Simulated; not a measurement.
# The cost of calculations on FeSi15C15

The system is a supercell of composition FeSi15C15. A run at the HSE06 level (31 atoms, 1×1×1 shifted k mesh) finished in 25 s, on 8 threads of an Arm Neoverse V1, building on an earlier run. Every run below took under a minute.

Cell: 31 atoms, edges of 6.188, 6.188 and 10.129 Å, angles of 90°, 90° and 120°, 10.83 Å³ per atom. Single points with forces, computed with an electronic-structure code. Settings: a 1×1×1 shifted k mesh; no spin polarisation. Each one ran with 8 threads of an Arm Neoverse V1.

| Method | Basis | Gap (eV) | Largest force (eV/Å) | Wall time | Notes |
| --- | --- | --- | --- | --- | --- |
| PBE | PAW (an earlier set), 550 eV | 0.54 | 0.007 | 3.7 s |  |
| r²SCAN | PAW (an earlier set), 500 eV | 0.83 | 0.321 | 5.2 s |  |
| HSE06 | PAW (an earlier set), 420 eV | – | 0.865 | 25 s | started from an earlier run; also populations and analysis of states |

No ratio to PBE is drawn for r²SCAN or HSE06, since the runs differ in settings. At one k point in this cell, the results of HSE06 may be off.

The HSE06 run was launched with `dft run input.yaml --threads 8 --pin off --max-ram 19783MiB --backend cpu --events-out ev --progress --plain --runs-dir out`.

Times are wall-clock times, each measured once on a host shared with other jobs, which makes it rough. The program was a development build of December 2026, and later builds may differ in speed. Gaps lie between the cell's highest filled and lowest empty level on the k mesh. The 1×1×1 mesh is coarse, and a denser one would cost more. Results belong to these settings; their convergence is not shown here.
